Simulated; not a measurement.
The cost of calculations on C2H2Cl2O

C2H2Cl2O (SMILES ClC1(Cl)CO1) has 7 atoms, and is taken here as neutral and with spin multiplicity 1. A run at the CCSD(T)/def2-TZVPP level (205 basis functions) needed 1.9 min, on 2 threads of an Arm Neoverse V2. Every run below took under five minutes.

Neighbour distances: C–Cl 1.75 Å, C–O 1.37 to 1.44 Å, C–C 1.45 Å, C–H 1.09 Å. Single points, run with an electronic-structure code. Hardware for each run: 2 threads of an Arm Neoverse V2.

Method      Basis                       Energy (hartree)  Correlation energy (hartree)  HOMO–LUMO gap (eV)  Dipole (D)  Wall time  Notes
BLYP-D4     def2-TZVPP (205 functions)  −1073.04395       –                             5.92                –           2.4 s
revPBE-D4   def2-TZVPP (205 functions)  −1072.89099       –                             5.98                –           2.4 s
B97M-V      def2-TZVPP (205 functions)  −1072.81937       –                             6.73                –           12 s
r²SCAN-D4   def2-TZVPP (205 functions)  −1072.93939       –                             6.50                2.08        7.0 s      also forces
HSE06-D4    def2-TZVPP (205 functions)  −1072.58971       –                             7.76                –           4.2 s
PBE0-D4     def2-TZVPP (205 functions)  −1072.61288       –                             8.56                –           3.8 s
r²SCAN0-D4  def2-TZVPP (205 functions)  −1072.90939       –                             8.85                –           7.0 s
PBE-QIDH    def2-TZVPP (205 functions)  −1072.41455       –                             –                   –           7.5 s      13 frozen orbitals
MP2         def2-QZVPP (371 functions)  −1071.83460       −1.01728                      –                   –           24 s       13 frozen orbitals
RPA@PBE     def2-TZVPP (205 functions)  −1072.20859       −1.48235                      –                   –           6.0 s      13 frozen orbitals
CCSD(T)     def2-TZVPP (205 functions)  −1071.80321       −1.01814                      –                   –           1.9 min    13 frozen orbitals

On like hardware and at like settings, PBE-QIDH/def2-TZVPP took about 3.2 times as long as BLYP-D4/def2-TZVPP, RPA@PBE/def2-TZVPP about 2.6 times and CCSD(T)/def2-TZVPP about 49 times. No ratio to BLYP-D4/def2-TZVPP is drawn for r²SCAN-D4/def2-TZVPP or MP2/def2-QZVPP, since the runs differ in settings.

The CCSD(T)/def2-TZVPP run was launched with:
    dft run in.yaml --threads 2 --pin off --events-out ev --progress --plain --max-ram 4352MiB

Each time is the wall time of a single run on a host shared with other jobs, which makes it rough. The program was a development build of December 2026, and later builds may differ in speed. Unless noted, its times include a search for a lower state from other starts. Results belong to these settings; their convergence is not shown here.
